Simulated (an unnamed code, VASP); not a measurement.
# How long does G₀W₀@PBE take for InCl?

The system is a crystal of composition InCl. A run at the G₀W₀@PBE level (4 atoms, 4×4×4 k mesh) took 11 min in the unnamed code, on 2 threads of an Arm Neoverse V1.

Cell: 4 atoms, space group Cmcm, edges of 6.415, 6.415 and 4.428 Å, angles of 90°, 90° and 141.8°, 28.16 Å³ per atom. Single points, computed with the unnamed code. Settings: no spin polarisation.

| Method | Basis | k mesh | Gap (eV) | Pressure (GPa) | Largest force (eV/Å) | Wall time | Hardware | Notes |
| --- | --- | --- | --- | --- | --- | --- | --- | --- |
| PBE | PAW, 420 eV | 4×4×4 | 1.21 | 2.0 | 0.138 | 1.3 s | 4 threads, Intel Xeon 6975P-C (Granite Rapids) | also forces, stress and fields on a grid |
| r²SCAN | PAW, 500 eV | 6×6×6 | 1.24 | 0.8 | 0.003 | 19 s | 2 threads, Arm Neoverse V1 | also forces, stress and bands on a path |
| HSE06 | PAW, 420 eV | 4×4×4 | 1.62 | 1.6 | 0.054 | 3.4 min | 2 threads, Arm Neoverse V1 | also forces, stress and bands on a path |
| PBE0 | PAW, 420 eV | 4×4×4 | 2.26 | 1.6 | 0.051 | 3.3 min | 2 threads, Arm Neoverse V1 | also forces, stress, bands on a path and fields on a grid |
| G₀W₀@PBE | PAW, 420 eV | 4×4×4 | 2.01 | – | – | 11 min | 2 threads, Arm Neoverse V1 | 336 empty bands; screening to 120 eV; contour deformation |
| G₀W₀@r²SCAN | PAW, 500 eV | 4×4×4 | 2.19 | – | – | 23 min | 2 threads, Arm Neoverse V1 | 423 empty bands; screening to 140 eV; contour deformation |

No ratio to PBE is drawn for the higher levels, since the runs differ in hardware and settings. From PBE to HSE06 the gap goes from 1.21 to 1.62 eV. The 2.01 eV of G₀W₀@PBE is a quasiparticle gap; its starting point has 1.21 eV.

Starting cell: 4 atoms, space group Cmc2_1, edges of 6.599, 6.599 and 4.544 Å, angles of 90°, 90° and 140.9°, 31.17 Å³ per atom. Relaxations of cell and atoms, run with the unnamed code. Settings: an 8×8×6 k mesh; no spin polarisation. Each run used 2 threads of an Arm Neoverse V1.

| Method | Basis | Relaxed volume (Å³/atom) | Gap (eV) | Wall time |
| --- | --- | --- | --- | --- |
| PBE-D3(BJ) | PAW (an earlier set), 420 eV | 32.44 | 1.81 | 2.9 min |
| r²SCAN | PAW (an earlier set), 500 eV | 29.54 | 1.44 | 3.1 min |

No ratio is drawn from the two times, since the runs differ in settings.

Another cell: 4 atoms, space group Cmcm, edges of 6.314, 6.314 and 4.368 Å, angles of 90°, 90° and 140.7°, 27.59 Å³ per atom. Single points with forces and stress, run with VASP 6.6.1. Settings: plane waves to 520 eV with PAW (Cl, In_d); no spin polarisation.

| Method | k mesh | Gap (eV) | Pressure (GPa) | Largest force (eV/Å) | Notes |
| --- | --- | --- | --- | --- | --- |
| PBEsol | 8×8×6 | 0.75 | −0.1 | 0.002 |  |
| r²SCAN | 8×8×6 | 1.02 | 1.4 | 0.076 |  |
| PBE0 | 4×4×4 | 2.26 | 2.0 | 0.025 | PRECFOCK = Fast |

From PBEsol to r²SCAN the gap goes from 0.75 to 1.02 eV.

The G₀W₀@PBE run was launched with `dft run input.yaml --threads 2 --pin off --max-ram 2211MiB --backend cpu --events-out ev --progress --plain --runs-dir out`.

Each time is the wall time of a single run on a shared host, where other jobs can slow it. The unnamed code was a development build of December 2026, and later builds may differ in speed. Gaps are read on the k mesh, which can miss the band edges. The results hold for the settings shown, and need not be converged.
